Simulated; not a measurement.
# How long does r²SCAN take for Si3H3Br?

Si3H3Br (SMILES [Si]=[SiH][SiH2]Br) has 7 atoms, and is taken here as neutral and with spin multiplicity 3, which need not be its ground state. A run at the r²SCAN-D4/def2-SVP level (101 basis functions) needed 15 s, on 1 thread of an AMD EPYC (Zen 3). Every run below took under a minute.

Neighbour distances: Si–Br 2.29 Å, Si–Si 2.21 to 2.31 Å, Si–H 1.47 to 1.51 Å. Single points, computed with an electronic-structure code. Settings: unrestricted. Each one ran with 1 thread of an AMD EPYC (Zen 3).

| Method | Basis | Energy (hartree) | Wall time | Notes |
| --- | --- | --- | --- | --- |
| r²SCAN-D4 | def2-SVP (101 functions) | −3443.68987 | 15 s | no search from other starts |
| HF | STO-3G (48 functions) | −3403.14006 | 7.8 s |  |

No ratio is drawn from the two times, since the runs differ in settings.

The r²SCAN-D4/def2-SVP run was launched with `dft run input.yaml --threads 1 --pin off --max-ram 2610MiB --events-out events.jsonl --progress --plain --runs-dir runs`.

Times are wall-clock times, each measured once on a host shared with other jobs, which makes it rough. The times of the program are those of a development build of December 2026. Unless noted, its times include a search for a lower state from other starts. Results belong to these settings; their convergence is not shown here.
